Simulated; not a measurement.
# How long does PBE0 take for TaH2O4?

TaH2O4 has 7 atoms, and is taken here with a charge of −1 and with spin multiplicity 3, which need not be its ground state. A run at the PBE0-D4/def2-TZVPD level (221 basis functions) took 26 s, on 4 threads of an Arm Neoverse N1.

Neighbour distances: Ta–O 1.80 to 2.01 Å, O–H 0.97 Å. Single points, run with an electronic-structure code. Settings: def2-TZVPD (221 functions); unrestricted; no search from other starts; core potential. Each run used 4 threads of an Arm Neoverse N1.

| Method | Energy (hartree) | Wall time | Notes |
| --- | --- | --- | --- |
| PBE-D4 | −359.15272 | 19 s | started from an earlier run |
| r²SCAN-D4 | −359.29793 | 19 s | started from an earlier run |
| PBE0-D4 | −359.06528 | 26 s |  |

No ratio to PBE-D4 is drawn for r²SCAN-D4 or PBE0-D4, because of different settings or a start from an earlier run. The highest filled level lies above zero in at least one run, where the extra charge is then held only by the finite basis.

The PBE0-D4 run was launched with `dft run in.yaml --threads 4 --pin off --events-out ev --progress --plain --max-ram 3916MiB`.

Times are wall-clock times, each measured once on a host shared with other jobs, which makes it rough. The times of the program are those of a development build of December 2026. The results hold for the settings shown, and need not be converged.
